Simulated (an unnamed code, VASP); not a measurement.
# What r²SCAN cost for YCuF4

The system is a crystal of composition YCuF4. A relaxation of cell and atoms at the r²SCAN+rVV10 level (6 atoms, 6×6×6 k mesh) took 50 s in the unnamed code, on 2 threads of an AMD EPYC 7R43 (Zen 3).

Starting cell: 6 atoms, space group I-4, edges of 4.577 Å, angles of 108.2°, 108.2° and 112°, 12.28 Å³ per atom. Relaxation of cell and atoms, run with the unnamed code. Further output: fields on a grid. Settings: plane waves to 500 eV with PAW; a 6×6×6 k mesh; no spin polarisation. r²SCAN+rVV10 took 50 s on 2 threads of an AMD EPYC 7R43 (Zen 3). Result: relaxed volume 12.15 Å³/atom, gap 1.75 eV.

The cell is the same as at the start above. Single point with forces, stress and fields on a grid, computed with VASP 6.6.1. Settings: plane waves to 600 eV with PAW (Cu, F, Y_sv); a 6×6×6 k mesh; no spin polarisation. PBEsol result: gap 1.24 eV, pressure −0.1 GPa, largest force 0.045 eV/Å.

The r²SCAN+rVV10 run was launched with `dft run input.yaml --threads 2 --pin off --max-ram 2211MiB --backend cpu --events-out ev --progress --plain --runs-dir out`.

Times are wall-clock times, each measured once on a host shared with other jobs, which makes it rough. The unnamed code was a development build of December 2026, and later builds may differ in speed. Gaps are read on the k mesh, which can miss the band edges. The results hold for the settings shown, and need not be converged.
